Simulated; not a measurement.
# The cost of calculations on BaMnAuS3

The system is a crystal of composition BaMnAuS3. A run at the r²SCAN level (6 atoms, 12×12×4 k mesh) finished in 12 min, on 1 thread of an Intel Xeon Platinum 8259CL (Cascade Lake).

Cell: 6 atoms, space group P3m1, edges of 4.070, 4.070 and 9.198 Å, angles of 90°, 90° and 120°, 21.99 Å³ per atom. Single points with forces, stress, bands on a path, DOS, Bader charges and populations, run with an electronic-structure code. Settings: a 12×12×4 k mesh; spin-polarised. Each run used 1 thread of an Intel Xeon Platinum 8259CL (Cascade Lake).

| Method | Basis | Gap (eV) | Pressure (GPa) | Largest force (eV/Å) | Net moment (μB) | Wall time | Notes |
| --- | --- | --- | --- | --- | --- | --- | --- |
| PBE | PAW, 420 eV | none | 0.0 | 0.007 | 4.00 | 5.2 min | started from an earlier run |
| r²SCAN | PAW, 500 eV | none | 0.0 | 0.245 | 4.00 | 12 min | also fields on a grid |

No cost ratio is given, since the runs differ in settings.

The r²SCAN run was launched with `dft run input.yaml --threads 1 --pin off --max-ram 2560MiB --backend cpu --events-out ev --progress --plain --runs-dir out`.

Each time is the wall time of a single run on a host shared with other jobs, which makes it rough. The times of the program are those of a development build of December 2026. With spin, its times can include a search for a lower state. Some runs may not have reached the lowest state. Results belong to these settings; their convergence is not shown here.
